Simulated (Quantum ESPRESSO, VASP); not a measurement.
# Y5Sc3: results and run times by method

The system is a crystal of composition Y5Sc3. A run at the r²SCAN level (8 atoms, 4×4×4 k mesh) finished in 9.1 min in VASP, with 1 MPI rank on an Intel Xeon 6975P-C (Granite Rapids).

Cell: 8 atoms, space group I4/mmm, edges of 6.971 Å, angles of 60°, 29.95 Å³ per atom. Single point with forces and stress, computed with VASP 6.6.1. Settings: plane waves to 550 eV with PAW (Sc_sv, Y_sv); a 4×4×4 k mesh; no spin polarisation. r²SCAN took 9.1 min with 1 MPI rank on an Intel Xeon 6975P-C (Granite Rapids). Result: no gap, pressure 0.1 GPa.

The time of r²SCAN includes a first step with PBE, which took 2.8 min.

Another cell: 8 atoms, space group I4/mmm, edges of 6.809 Å, angles of 117°, 117° and 95.2°, 29.02 Å³ per atom. Single point with forces and stress, computed with Quantum ESPRESSO 7.5. Settings: plane waves to 816 eV with SSSP 1.3 efficiency PBE; a 5×5×5 k mesh; no spin polarisation. Result: no gap, pressure 0.6 GPa.

Each step of the r²SCAN run was launched with `mpirun -np 1 vasp_std > vasp.out`.

Each time is the wall time of a single run on a host shared with other jobs, which makes it rough. The results hold for the settings shown, and need not be converged.
